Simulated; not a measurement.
The cost of calculations on CH7N3OW

CH7N3OW has 13 atoms, and is taken here with a charge of +1 and with spin multiplicity 2. A run at the B2PLYP/def2-TZVP level (237 basis functions) finished in 47 s, on 4 threads of an Arm Neoverse V2. Every run below took under five minutes.

Neighbour distances include: W–O 1.89 Å, W–N 1.75 to 1.96 Å, C–O 1.40 Å, N–H 1.01 Å. Single points with forces, run with an electronic-structure code. Settings: unrestricted. Each run used 4 threads of an Arm Neoverse V2.

Method  Basis                         Energy (hartree)  Wall time  Notes
B3LYP5  x2c-TZVPPall (350 functions)  −16427.34831      2.3 min
B2PLYP  def2-TZVP (237 functions)     −348.44449        47 s       5 frozen orbitals; no search from other starts; core potential

No ratio is drawn from the two times, since the runs differ in settings.

The B2PLYP/def2-TZVP run was launched with:
    dft run in.yaml --threads 4 --pin off --events-out ev --progress --plain --max-ram 11315MiB

Each time is the wall time of a single run on a host shared with other jobs, which makes it rough. The times of the program are those of a development build of December 2026. Unless noted, its times include a search for a lower state from other starts. The results hold for the settings shown, and need not be converged.
